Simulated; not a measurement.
# What PBE and r²SCAN cost for NbC2H6SeCl5

The system is a periodic cell of composition NbC2H6SeCl5. A relaxation of cell and atoms at the r²SCAN level (30 atoms, 4×4×2 k mesh) needed 14 min, on 4 threads of an Arm Neoverse N1.

Starting cell: 30 atoms, space group Cmc2_1, edges of 7.201, 7.201 and 10.839 Å, angles of 90°, 90° and 111.7°, 17.41 Å³ per atom. Relaxation of cell and atoms, computed with an electronic-structure code. Settings: plane waves to 500 eV with PAW; a 4×4×2 k mesh; no spin polarisation. r²SCAN took 14 min on 4 threads of an Arm Neoverse N1. Result: relaxed volume 18.47 Å³/atom, gap 1.95 eV.

Starting cell: 30 atoms, space group Cmc2_1, edges of 7.179, 7.179 and 10.796 Å, angles of 90°, 90° and 112.3°, 17.16 Å³ per atom. Relaxation of cell and atoms, computed with an electronic-structure code. Settings: plane waves to 420 eV with PAW; a 4×4×2 k mesh; no spin polarisation. PBE-D3(BJ) took 4.2 min on 4 threads of an Arm Neoverse N1. Result: relaxed volume 17.47 Å³/atom, gap 1.62 eV.

The r²SCAN run was launched with `dft run input.yaml --threads 4 --pin off --max-ram 9216MiB --backend cpu --events-out ev --progress --plain --runs-dir out`.

Times are wall-clock times, each measured once on a shared host, where other jobs can slow it. The times of the program are those of a development build of December 2026. Gaps are read on the k mesh, which can miss the band edges. Results belong to these settings; their convergence is not shown here.
